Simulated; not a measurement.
The cost of calculations on Si3H4

Si3H4 has 7 atoms, and is taken here as neutral and with spin multiplicity 3, which need not be its ground state. A run at the CCSD(T)/def2-TZVPP level (182 basis functions) took 4.1 min, on 4 threads of an Arm Neoverse V1, building on an earlier run.

Neighbour distances: Si–Si 2.29 to 2.38 Å, Si–H 1.48 to 1.51 Å. Single points, run with an electronic-structure code. Settings: unrestricted; no search from other starts; started from an earlier run. Each one ran with 4 threads of an Arm Neoverse V1.

Method     Basis                       Energy (hartree)  Correlation energy (hartree)  Wall time  Notes
LDA        def2-TZVP (135 functions)   −867.29313        –                             0.75 s
PBE-D4     def2-TZVP (135 functions)   −870.35774        –                             1.6 s
r²SCAN-D4  def2-TZVP (135 functions)   −870.72027        –                             4.0 s
BHLYP-D4   def2-TZVP (135 functions)   −870.79570        –                             2.0 s
LC-ωPBE    def2-TZVP (135 functions)   −870.50353        –                             2.3 s
PBE0-D4    def2-TZVP (135 functions)   −870.43752        –                             2.1 s
PBE-QIDH   def2-TZVP (135 functions)   −870.15594        –                             3.2 s      15 frozen orbitals
MP2        def2-TZVP (135 functions)   −869.35393        −0.31187                      1.1 s      15 frozen orbitals
RPA@PBE    def2-TZVP (135 functions)   −869.62738        −0.63417                      2.3 s      15 frozen orbitals
CCSD(T)    def2-TZVPP (182 functions)  −869.44184        −0.39902                      4.1 min    15 frozen orbitals

No ratio to PBE-D4/def2-TZVP is drawn for the higher levels, because of different settings or a start from an earlier run.

The CCSD(T)/def2-TZVPP run was launched with:
    dft run in.yaml --threads 4 --pin off --events-out ev --progress --plain --max-ram 3916MiB

Times are wall-clock times, each measured once on a host shared with other jobs, which makes it rough. The program was a development build of December 2026, and later builds may differ in speed. Results belong to these settings; their convergence is not shown here.
